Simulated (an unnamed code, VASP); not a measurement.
# The cost of calculations on La15Al16O48

The system is a supercell of composition La15Al16O48 with a charge of −1 per cell. A run at the HSE06 level (79 atoms, 1×1×1 k mesh) finished in 38 min in VASP, on one NVIDIA H100 GPU and 4 MPI ranks on an AMD EPYC 7R13 (Zen 3).

Cell: 79 atoms, edges of 10.789 Å, angles of 60.2°, 11.30 Å³ per atom. Single points with forces, run with the unnamed code. Settings: a 2×2×2 shifted k mesh; no spin polarisation. Hardware for each run: one NVIDIA H100 GPU and 4 threads of an AMD EPYC 7R13 (Zen 3).

| Method | Basis | Gap (eV) | Largest force (eV/Å) | Notes |
| --- | --- | --- | --- | --- |
| PBE | PAW (an earlier set), 420 eV | none | 0.151 | started from an earlier run; also populations and analysis of states |
| r²SCAN | PAW (an earlier set), 500 eV | none | 0.238 |  |

The cell is the same as above. Single point with forces and stress, run with VASP 6.6.1. Settings: plane waves to 520 eV with PAW (Al, La, O); a 1×1×1 k mesh; no spin polarisation. HSE06 (PRECFOCK = Fast) took 38 min on one NVIDIA H100 GPU and 4 MPI ranks on an AMD EPYC 7R13 (Zen 3). Result: largest force 0.176 eV/Å.

The time of HSE06 includes a first step with PBE, which took 6.5 min. A busy host probably lengthened the run of HSE06.

Each step of the HSE06 run was launched with `mpirun -np 4 vasp_gam > vasp.out`.

Each time is the wall time of a single run on a host shared with other jobs, which makes it rough. Other jobs may have used the GPU too. The unnamed code was a development build of December 2026. The 1×1×1 mesh is coarse, and a denser one would cost more. The results hold for the settings shown, and need not be converged.
